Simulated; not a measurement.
# How long does CCSD(T) take for CH4LiSn?

CH4LiSn has 7 atoms, and is taken here with a charge of +1 and with spin multiplicity 1. A run at the CCSD(T)/def2-TZVPP level (156 basis functions) needed 31 s, on 2 threads of an Arm Neoverse V1. Every run below took under a minute.

Neighbour distances: Sn–C 2.00 Å, Li–C 2.06 Å, Sn–H 1.69 Å, C–H 1.09 Å. Single points, run with an electronic-structure code. Settings: def2-TZVPP (156 functions); core potential. Each one ran with 2 threads of an Arm Neoverse V1.
- PBE-D4: 1.6 s; energy −261.99518 hartree
- r²SCAN-D4: 3.6 s; energy −262.12854 hartree
- B3LYP-D4: 2.5 s; energy −262.16940 hartree
- PBE0-D4: 2.0 s; energy −262.01506 hartree, HOMO–LUMO gap 4.99 eV
- ωB97M-V: 8.0 s; energy −261.99071 hartree
- CCSD(T) (5 frozen orbitals): 31 s; energy −261.33301 hartree, correlation energy −0.57257 hartree

On like hardware and at like settings, r²SCAN-D4 took about 2.2 times as long as PBE-D4, ωB97M-V about 5.0 times and CCSD(T) about 19 times.

The CCSD(T) run was launched with `dft run in.yaml --threads 2 --pin off --events-out ev --progress --plain --max-ram 4352MiB`.

Times are wall-clock times, each measured once on a shared host, where other jobs can slow it. The times of the program are those of a development build of December 2026. Unless noted, its times include a search for a lower state from other starts. The results hold for the settings shown, and need not be converged.
